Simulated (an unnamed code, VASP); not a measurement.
RbCaH3: results and run times by method

The system is a crystal of composition RbCaH3. A relaxation of cell and atoms at the r²SCAN+rVV10 level (5 atoms, 8×8×8 k mesh) finished in 78 s in the unnamed code, on 2 threads of an Arm Neoverse V2.

Starting cell: 5 atoms, space group R3m, edges of 7.134 Å, angles of 30.3°, 16.33 Å³ per atom. Relaxation of cell and atoms, computed with the unnamed code. Settings: plane waves to 500 eV with PAW; an 8×8×8 k mesh; no spin polarisation. r²SCAN+rVV10 took 78 s on 2 threads of an Arm Neoverse V2. Result: relaxed volume 16.70 Å³/atom, gap 2.47 eV.

Another cell: 10 atoms, space group Cm, edges of 14.726, 6.953 and 6.952 Å, angles of 28.5°, 31.7° and 31.7°, 16.30 Å³ per atom. Single point with forces and stress, computed with VASP 6.6.1. Settings: plane waves to 500 eV with PAW (Ca_sv, H, Rb_sv); a 4×6×6 k mesh; no spin polarisation; PBEsol. Result: gap 2.76 eV, pressure 0.0 GPa.

The r²SCAN+rVV10 run was launched with:
    dft run input.yaml --threads 2 --pin off --max-ram 2211MiB --backend cpu --events-out ev --progress --plain --runs-dir out

Times are wall-clock times, each measured once on a host shared with other jobs, which makes it rough. The times of the unnamed code are those of a development build of December 2026. Gaps are read on the k mesh, which can miss the band edges. The results hold for the settings shown, and need not be converged.
